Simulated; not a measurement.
# The cost of calculations on ZnH2SO

ZnH2SO has 5 atoms, and is taken here as neutral and with spin multiplicity 1. A geometry optimisation at the PBE0-D4/def2-TZVP level (128 basis functions) finished in 42 s, on 2 threads of an Arm Neoverse V1.

Neighbour distances at the start include: Zn–S 2.23 Å, Zn–O 2.29 Å, S–O 1.74 Å, Zn–H 1.49 Å. Geometry optimisations, run with an electronic-structure code.

| Method | Basis | Energy (hartree) | Dipole (D) | Wall time | Hardware |
| --- | --- | --- | --- | --- | --- |
| r²SCAN-D4 | def2-SVP (73 functions) | −2253.46620 | 1.53 | 23 s | 2 threads, Arm Neoverse V2 |
| PBE0-D4 | def2-TZVP (128 functions) | −2253.57771 | 1.56 | 42 s | 2 threads, Arm Neoverse V1 |

No cost ratio is given, since the runs differ in hardware and settings.

The PBE0-D4/def2-TZVP run was launched with `dft run in.yaml --threads 2 --pin off --events-out ev --progress --plain --max-ram 4352MiB`.

Times are wall-clock times, each measured once on a shared host, where other jobs can slow it. The times of the program are those of a development build of December 2026. Unless noted, its times include a search for a lower state from other starts. The results hold for the settings shown, and need not be converged.
